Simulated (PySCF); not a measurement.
# Timings for C5H12N: WP04 and PBE0

C5H12N (SMILES C=CC[NH+](C)C) has 18 atoms, and is taken here with a charge of +1 and with spin multiplicity 1. An NMR calculation at the PBE0/pcSseg-1 level (162 basis functions) took 19 s in PySCF, on 1 thread of an Arm Neoverse V1. Every run below took under a minute.

Neighbour distances: C–N 1.47 to 1.49 Å, C–C 1.32 to 1.50 Å, N–H 1.03 Å, C–H 1.07 to 1.09 Å. NMR calculations with field gradients, run with PySCF 2.14.0 (with in-house routines). Settings: density fitting.
- PBE0 (pcSseg-1, 162 functions): 19 s on 1 thread of an Arm Neoverse V1; mean C shielding 104.8 ppm, mean H shielding 27.48 ppm, HOMO–LUMO gap 7.98 eV
- WP04 (STO-3G, 42 functions): 8.4 s on 1 thread of an Arm Neoverse V2; mean C shielding 159.7 ppm, mean H shielding 28.63 ppm, HOMO–LUMO gap 8.02 eV

No cost ratio is given, since the runs differ in hardware and settings.

Times are wall-clock times, each measured once on a host shared with other jobs, which makes it rough. Results belong to these settings; their convergence is not shown here.
